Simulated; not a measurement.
# What HF and r²SCAN cost for C6H7NO

C6H7NO (SMILES NC1=CC(C=O)C=C1) has 15 atoms, and is taken here as neutral and with spin multiplicity 1. A run at the r²SCAN-D4/def2-SVP level (147 basis functions) needed 7.5 s, on 2 threads of an Intel Xeon at 2.5 GHz (Skylake/Cascade Lake). Every run below took under ten seconds.

Neighbour distances include: C–O 1.20 Å, C–N 1.37 Å, C–C 1.34 to 1.51 Å, N–H 1.01 Å. Single points, computed with an electronic-structure code. Hardware for each run: 2 threads of an Intel Xeon at 2.5 GHz (Skylake/Cascade Lake).

| Method | Basis | Energy (hartree) | HOMO–LUMO gap (eV) | Wall time | Notes |
| --- | --- | --- | --- | --- | --- |
| r²SCAN-D4 | def2-SVP (147 functions) | −362.30937 | 3.66 | 7.5 s | no search from other starts |
| HF | STO-3G (47 functions) | −355.98580 | – | 1.1 s |  |

No cost ratio is given, since the runs differ in settings.

The r²SCAN-D4/def2-SVP run was launched with `dft run input.yaml --threads 2 --pin off --max-ram 5220MiB --events-out events.jsonl --progress --plain --runs-dir runs`.

Times are wall-clock times, each measured once on a shared host, where other jobs can slow it. The times of the program are those of a development build of December 2026. Unless noted, its times include a search for a lower state from other starts. The results hold for the settings shown, and need not be converged.
